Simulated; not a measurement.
# What PBE and CCSD(T) cost for NaSn2

NaSn2 has 3 atoms, and is taken here with a charge of +1 and with spin multiplicity 1. A run at the CCSD(T)/def2-TZVPP level (132 basis functions) finished in 15 s, on 4 threads of an Arm Neoverse V1, building on an earlier run. Every run below took under a minute.

Neighbour distances: Sn–Sn 2.90 Å, Na–Sn 3.81 Å. Single points, run with an electronic-structure code. Settings: no search from other starts; core potential; started from an earlier run. Hardware for each run: 4 threads of an Arm Neoverse V1.

| Method | Basis | Energy (hartree) | Correlation energy (hartree) | HOMO–LUMO gap (eV) | Wall time | Notes |
| --- | --- | --- | --- | --- | --- | --- |
| PBE-D4 | def2-TZVP (132 functions) | −590.58438 | – | – | 1.3 s |  |
| B97M-V | def2-TZVP (132 functions) | −590.64119 | – | 0.10 | 6.0 s |  |
| r²SCAN-D4 | def2-TZVP (132 functions) | −590.81706 | – | 0.25 | 2.9 s |  |
| B3LYP-D4 | def2-TZVP (132 functions) | −590.86513 | – | 1.15 | 2.0 s |  |
| PBE0-D4 | def2-TZVP (132 functions) | −590.60701 | – | 1.53 | 1.8 s |  |
| r²SCANh-D4 | def2-TZVP (132 functions) | −590.79083 | – | 0.82 | 3.3 s |  |
| B2PLYP | def2-TZVP (132 functions) | −590.21080 | – | – | 3.0 s | 9 frozen orbitals |
| MP2 | def2-TZVP (132 functions) | −589.13337 | −0.75191 | – | 1.8 s | 9 frozen orbitals |
| CCSD(T) | def2-TZVPP (132 functions) | −589.15114 | −0.76967 | – | 15 s | 9 frozen orbitals |

No ratio to PBE-D4/def2-TZVP is drawn for the higher levels, because of different settings or a start from an earlier run.

The CCSD(T)/def2-TZVPP run was launched with `dft run in.yaml --threads 4 --pin off --events-out ev --progress --plain --max-ram 3916MiB`.

Times are wall-clock times, each measured once on a shared host, where other jobs can slow it. The program was a development build of December 2026, and later builds may differ in speed. Results belong to these settings; their convergence is not shown here.
